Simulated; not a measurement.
How long does CCSD(T) take for C7H3NO?

C7H3NO (SMILES C#CC(=O)C(C#C)C#N) has 12 atoms, and is taken here as neutral and with spin multiplicity 1. A run at the CCSD(T)/def2-SVP level (141 basis functions) needed 32 s, on 4 threads of an Arm Neoverse V1.

Neighbour distances: C–O 1.20 Å, C–N 1.16 Å, C–C 1.21 to 1.57 Å, C–H 1.07 to 1.10 Å. Single points, run with an electronic-structure code. Hardware for each run: 4 threads of an Arm Neoverse V1.

Method   Basis                       Energy (hartree)  Correlation energy (hartree)  Wall time  Notes
MP2      def2-TZVPP (321 functions)  −397.58431        −1.47012                      9.3 s      9 frozen orbitals
CCSD(T)  def2-SVP (141 functions)    −396.95684        −1.29782                      32 s       9 frozen orbitals

No cost ratio is given, since the runs differ in settings.

Another geometry was used too. Neighbour distances: C–O 1.20 Å, C–N 1.14 Å, C–C 1.20 to 1.55 Å, C–H 1.05 to 1.10 Å. Single point, run with an electronic-structure code. Settings: def2-SVP (141 functions); no search from other starts. r²SCAN-D4 took 1.8 s on 4 threads of an Arm Neoverse V1. Result: energy −397.80221 hartree.

The CCSD(T)/def2-SVP run was launched with:
    dft run input.yaml --threads 4 --pin off --max-ram 7830MiB --events-out events.jsonl --progress --plain --runs-dir runs

Times are wall-clock times, each measured once on a host shared with other jobs, which makes it rough. The program was a development build of December 2026, and later builds may differ in speed. Unless noted, its times include a search for a lower state from other starts. Results belong to these settings; their convergence is not shown here.
